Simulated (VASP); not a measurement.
# The cost of calculations on CaAlBrCl3

The system is a crystal of composition CaAlBrCl3. A run at the r²SCAN level (6 atoms, 8×8×6 k mesh) finished in 36 min in VASP, with 1 MPI rank on an Intel Xeon (Emerald Rapids).

Cell: 6 atoms, space group Cm, edges of 6.638, 6.638 and 6.445 Å, angles of 100.9°, 100.9° and 40.8°, 30.26 Å³ per atom. Single points with forces and stress, computed with VASP 6.6.1. Settings: an 8×8×6 k mesh; no spin polarisation. Each one ran with 1 MPI rank on an Intel Xeon (Emerald Rapids).

| Method | Basis | Gap (eV) | Pressure (GPa) | Largest force (eV/Å) | Wall time |
| --- | --- | --- | --- | --- | --- |
| PBE | PAW (Al, Br, Ca_sv, Cl), 520 eV | none | 0.0 | 0.031 | 11 min |
| r²SCAN | PAW (Al, Br, Ca_sv, Cl), 550 eV | none | −1.0 | 0.202 | 36 min |

No cost ratio is given, since the runs differ in settings. The time of r²SCAN includes a first step with PBE, which took 9.4 min.

Each step of the r²SCAN run was launched with `mpirun -np 1 vasp_std > vasp.out`.

Each time is the wall time of a single run on a host shared with other jobs, which makes it rough. Results belong to these settings; their convergence is not shown here.
